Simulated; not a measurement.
# How long does r²SCAN take for RbAsS3?

The system is a crystal of composition RbAsS3. A relaxation of cell and atoms at the r²SCAN+rVV10 level (10 atoms, 4×4×4 k mesh) needed 97 s, on 4 threads of an Arm Neoverse V1. Every run below took under five minutes.

Starting cell: 10 atoms, space group R-3, edges of 8.462 Å, angles of 42.8°, 25.38 Å³ per atom. Relaxation of cell and atoms, computed with an electronic-structure code. Further output: fields on a grid. Settings: plane waves to 500 eV with PAW; a 4×4×4 k mesh; no spin polarisation. r²SCAN+rVV10 took 97 s on 4 threads of an Arm Neoverse V1. Result: relaxed volume 25.39 Å³/atom, gap 0.73 eV.

Starting cell: 10 atoms, space group R-3, edges of 8.212 Å, angles of 53°, 32.77 Å³ per atom. Relaxation of cell and atoms, computed with an electronic-structure code. Settings: plane waves to 420 eV with PAW; a 4×4×4 k mesh; no spin polarisation. PBEsol took 44 s on 4 threads of an Arm Neoverse V1. Result: relaxed volume 25.38 Å³/atom, gap 0.41 eV.

The r²SCAN+rVV10 run was launched with `dft run input.yaml --threads 4 --pin off --max-ram 4608MiB --backend cpu --events-out ev --progress --plain --runs-dir out`.

Each time is the wall time of a single run on a host shared with other jobs, which makes it rough. The times of the program are those of a development build of December 2026. Gaps are read on the k mesh, which can miss the band edges. Results belong to these settings; their convergence is not shown here.
